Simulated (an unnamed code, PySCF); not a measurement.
# Timings for C5H2ClFOS: r²SCAN and more

C5H2ClFOS (SMILES O=c1c(F)cscc1Cl) has 11 atoms, and is taken here as neutral and with spin multiplicity 1. A TDDFT calculation at the PBE0/def2-SVPD level (216 basis functions) finished in PySCF.

Neighbour distances include: C–Cl 1.72 Å, C–S 1.71 to 1.72 Å, C–F 1.34 Å, C–O 1.21 Å. Single points, run with the unnamed code. Hardware for each run: 4 threads of an Arm Neoverse V1.
- r²SCAN-D4 (def2-SVP, 144 functions; no search from other starts): 2.2 s; energy −1224.37802 hartree
- HF (STO-3G, 55 functions): 0.26 s; energy −1207.75847 hartree

No cost ratio is given, since the runs differ in settings.

Neighbour distances include: C–Cl 1.72 Å, C–S 1.71 to 1.72 Å, C–F 1.34 Å, C–O 1.21 Å. TDDFT calculation with polarisability and fields on a grid, computed with PySCF 2.14.0 (with in-house routines). Settings: def2-SVPD (216 functions); density fitting; PBE0 (6 singlets and 2 triplets). Result: lowest singlet excitation 3.90 eV, HOMO–LUMO gap 5.04 eV.

The r²SCAN-D4/def2-SVP run was launched with `dft run input.yaml --threads 4 --pin off --max-ram 7830MiB --events-out events.jsonl --progress --plain --runs-dir runs`.

Each time is the wall time of a single run on a host shared with other jobs, which makes it rough. The unnamed code was a development build of December 2026, and later builds may differ in speed. Unless noted, its times include a search for a lower state from other starts. The results hold for the settings shown, and need not be converged.
